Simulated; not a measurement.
What r²SCAN and CCSD(T) cost for GeSi3NH11

GeSi3NH11 (SMILES N[SiH2][SiH]([SiH3])[GeH3]) has 16 atoms, and is taken here as neutral and with spin multiplicity 1. A run at the CCSD(T)/def2-SVP level (155 basis functions) took 68 s, on 2 threads of an Intel Xeon at 2.7 GHz.

Neighbour distances include: Ge–Si 2.41 Å, Si–Si 2.36 Å, Si–N 1.74 Å, Ge–H 1.54 to 1.55 Å. Single points, computed with an electronic-structure code. Hardware for each run: 2 threads of an Intel Xeon at 2.7 GHz.

Method   Basis                       Energy (hartree)  Correlation energy (hartree)  Wall time  Notes
MP2      def2-TZVPP (359 functions)  −3003.95979       −0.86086                      34 s       25 frozen orbitals
CCSD(T)  def2-SVP (155 functions)    −3003.27108       −0.81383                      68 s       25 frozen orbitals

No cost ratio is given, since the runs differ in settings.

Another geometry was used too. Neighbour distances include: Ge–Si 2.35 Å, Si–Si 2.32 to 2.33 Å, Si–N 1.73 Å, Ge–H 1.51 Å. Single point, computed with an electronic-structure code. Settings: def2-SVP (155 functions); no search from other starts. r²SCAN-D4 took 5.1 s on 2 threads of an Intel Xeon at 2.7 GHz. Result: energy −3006.16372 hartree, HOMO–LUMO gap 5.23 eV.

The CCSD(T)/def2-SVP run was launched with:
    dft run input.yaml --threads 2 --pin off --max-ram 5220MiB --events-out events.jsonl --progress --plain --runs-dir runs

Times are wall-clock times, each measured once on a shared host, where other jobs can slow it. The program was a development build of December 2026, and later builds may differ in speed. Unless noted, its times include a search for a lower state from other starts. Results belong to these settings; their convergence is not shown here.
